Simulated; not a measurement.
# B4H8O10: results and run times by method

B4H8O10 has 22 atoms, and is taken here with a charge of −1 and with spin multiplicity 2. A run at the PBE0-D4/def2-SVP level (236 basis functions) finished in 23 s, on 4 threads of an Arm Neoverse V2. Every run below took under a minute.

Neighbour distances: B–O 1.36 to 1.41 Å, O–H 0.97 to 0.99 Å. No bond of normal length joins B3H5O7 and BH3O3, which come within 1.89 Å. Single points, run with an electronic-structure code. Settings: def2-SVP (236 functions); unrestricted; no search from other starts. Hardware for each run: 4 threads of an Arm Neoverse V2.
- PBE-D4 (started from an earlier run): 8.5 s; energy −855.50145 hartree
- HF (started from an earlier run): 7.5 s; energy −851.94954 hartree
- PBE0-D4: 23 s; energy −855.50753 hartree

No ratio to PBE-D4 is drawn for PBE0-D4, since the runs differ in settings. The highest filled level lies above zero in at least one run, where the extra charge is then held only by the finite basis.

The PBE0-D4 run was launched with `dft run in.yaml --threads 4 --pin off --events-out ev --progress --plain --max-ram 6963MiB`.

Each time is the wall time of a single run on a host shared with other jobs, which makes it rough. The program was a development build of December 2026, and later builds may differ in speed. The results hold for the settings shown, and need not be converged.
